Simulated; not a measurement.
The cost of calculations on C3H12B2NP

C3H12B2NP (SMILES CN(C)BCBP) has 19 atoms, and is taken here as neutral and with spin multiplicity 1. A run at the r²SCAN-D4/def2-SVP level (162 basis functions) needed 2.3 s, on 4 threads of an Arm Neoverse V1. Every run below took under ten seconds.

Neighbour distances include: B–P 1.88 Å, C–N 1.45 Å, B–N 1.38 Å, B–C 1.56 to 1.61 Å. Single points, run with an electronic-structure code. Each one ran with 4 threads of an Arm Neoverse V1.

Method     Basis                     Energy (hartree)  Wall time  Notes
r²SCAN-D4  def2-SVP (162 functions)  −566.92990        2.3 s      no search from other starts
HF         STO-3G (51 functions)     −558.67056        0.22 s

No cost ratio is given, since the runs differ in settings.

The r²SCAN-D4/def2-SVP run was launched with:
    dft run input.yaml --threads 4 --pin off --max-ram 7830MiB --events-out events.jsonl --progress --plain --runs-dir runs

Times are wall-clock times, each measured once on a shared host, where other jobs can slow it. The times of the program are those of a development build of December 2026. Unless noted, its times include a search for a lower state from other starts. Results belong to these settings; their convergence is not shown here.
